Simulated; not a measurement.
# Nb3GeP3S at 2 levels of theory: results, times and hardware

The system is a crystal of composition Nb3GeP3S. A run at the r²SCAN level (8 atoms, 10×10×4 k mesh) needed 4.0 min, on 1 thread of an Intel Xeon Platinum 8488C (Sapphire Rapids). Every run below took under five minutes.

Cell: 8 atoms, space group P4mm, edges of 3.541, 3.541 and 11.056 Å, angles of 90°, 17.33 Å³ per atom. Single points with forces and stress, run with an electronic-structure code. Settings: no spin polarisation. Hardware for each run: 1 thread of an Intel Xeon Platinum 8488C (Sapphire Rapids).
- PBE (plane waves to 420 eV with PAW; 6×6×2 mesh): 10 s; no gap, pressure 0.0 GPa, largest force 0.135 eV/Å
- r²SCAN (plane waves to 500 eV with PAW; 10×10×4 mesh; also bands on a path, DOS, Bader charges, populations and fields on a grid): 4.0 min; no gap, pressure −1.1 GPa, largest force 0.164 eV/Å

No cost ratio is given, since the runs differ in settings.

The r²SCAN run was launched with `dft run input.yaml --threads 1 --pin off --max-ram 2560MiB --backend cpu --events-out ev --progress --plain --runs-dir out`.

Times are wall-clock times, each measured once on a host shared with other jobs, which makes it rough. The times of the program are those of a development build of December 2026. The results hold for the settings shown, and need not be converged.
